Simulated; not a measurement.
How long does HSE06 take for Zn31S33?

The system is a supercell of composition Zn31S33 with a charge of +1 per cell. A run at the HSE06 level (64 atoms, 1×1×1 k mesh) finished in 1.7 min, on one NVIDIA H100 GPU and 2 threads of an AMD EPYC 7R13 (Zen 3). Every run below took under five minutes.

Cell: 64 atoms, edges of 10.713 Å, angles of 90°, 19.21 Å³ per atom. Single points with forces, populations and analysis of states, run with an electronic-structure code. Settings: spin-polarised. Each run used one NVIDIA H100 GPU and 2 threads of an AMD EPYC 7R13 (Zen 3).

Method  Basis        k mesh         Gap (eV)  Largest force (eV/Å)  Net moment (μB)  Wall time  Notes
PBE     PAW, 420 eV  1×1×1 shifted  0.48      0.090                 1.00             8.4 s      symmetry off
PBEsol  PAW, 420 eV  1×1×1          0.37      0.141                 1.00             7.2 s
r²SCAN  PAW, 500 eV  1×1×1 shifted  0.73      0.110                 1.00             17 s       symmetry off
HSE06   PAW, 420 eV  1×1×1          –         0.367                 –                1.7 min

No ratio to PBE is drawn for r²SCAN or HSE06, since the runs differ in settings. At one k point in this cell, the results of HSE06 may be off.

The HSE06 run was launched with:
    dft run in.yaml --threads 2 --pin off --max-ram 20900MiB --runs-dir r --events-out ev --progress --plain --backend cuda --devices 0, --max-vram 18GiB

Times are wall-clock times, each measured once on a host shared with other jobs, which makes it rough. Other jobs may have used the GPU too. The program was a development build of December 2026, and later builds may differ in speed. With spin, its times can include a search for a lower state. Gaps lie between the cell's highest filled and lowest empty level on the k mesh. Results belong to these settings; their convergence is not shown here.
